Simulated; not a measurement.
What PBE and HSE06 cost for Zr27TiO54Cl4

The system is a slab of composition Zr27TiO54Cl4. A run at the HSE06-D3(BJ) level (86 atoms, 1×1×1 k mesh) took 19 s, on one NVIDIA H100 GPU and 4 threads of an AMD EPYC 7R13 (Zen 3).

Cell: 86 atoms, edges of 10.798, 10.798 and 22.847 Å, angles of 90°, 90° and 60°. Single points, computed with an electronic-structure code. Settings: a 1×1×1 k mesh; no spin polarisation. Each run used one NVIDIA H100 GPU and 4 threads of an AMD EPYC 7R13 (Zen 3).

Method        Basis        Gap (eV)  Largest force (eV/Å)  Wall time  Notes
PBE           PAW, 420 eV  3.05      0.602                 4.4 s      also forces
r²SCAN        PAW, 500 eV  3.38      0.621                 5.3 s      also forces
HSE06-D3(BJ)  PAW, 420 eV  4.51      –                     19 s

No ratio to PBE is drawn for r²SCAN or HSE06-D3(BJ), since the runs differ in settings. From PBE to HSE06-D3(BJ) the gap goes from 3.05 to 4.51 eV. The forces show that the atoms are well away from equilibrium.

Each time is the wall time of a single run on a host shared with other jobs, which makes it rough. Other jobs may have used the GPU too. The times of the program are those of a development build of December 2026. Gaps lie between the cell's highest filled and lowest empty level on the k mesh. Results belong to these settings; their convergence is not shown here.
